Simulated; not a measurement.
# The cost of calculations on SnGeH4O

SnGeH4O has 7 atoms, and is taken here as neutral and with spin multiplicity 1. A run at the r²SCAN-D4/def2-SVP level (92 basis functions) needed 1.4 s, on 2 threads of an Intel Xeon Platinum 8259CL (Cascade Lake).

Neighbour distances include: Sn–O 2.54 Å, Ge–O 1.78 Å, Sn–H 1.82 Å, Ge–H 1.65 Å. Single points, computed with an electronic-structure code. Each one ran with 2 threads of an Intel Xeon Platinum 8259CL (Cascade Lake).

| Method | Basis | Energy (hartree) | HOMO–LUMO gap (eV) | Wall time | Notes |
| --- | --- | --- | --- | --- | --- |
| r²SCAN-D4 | def2-SVP (92 functions) | −2368.60127 | 1.64 | 1.4 s | no search from other starts; core potential |
| HF | STO-3G (54 functions) | −8091.11023 | – | 0.63 s |  |

No cost ratio is given, since the runs differ in settings.

The r²SCAN-D4/def2-SVP run was launched with `dft run input.yaml --threads 2 --pin off --max-ram 4350MiB --events-out events.jsonl --progress --plain --runs-dir runs`.

Times are wall-clock times, each measured once on a shared host, where other jobs can slow it. The times of the program are those of a development build of December 2026. Unless noted, its times include a search for a lower state from other starts. The results hold for the settings shown, and need not be converged.
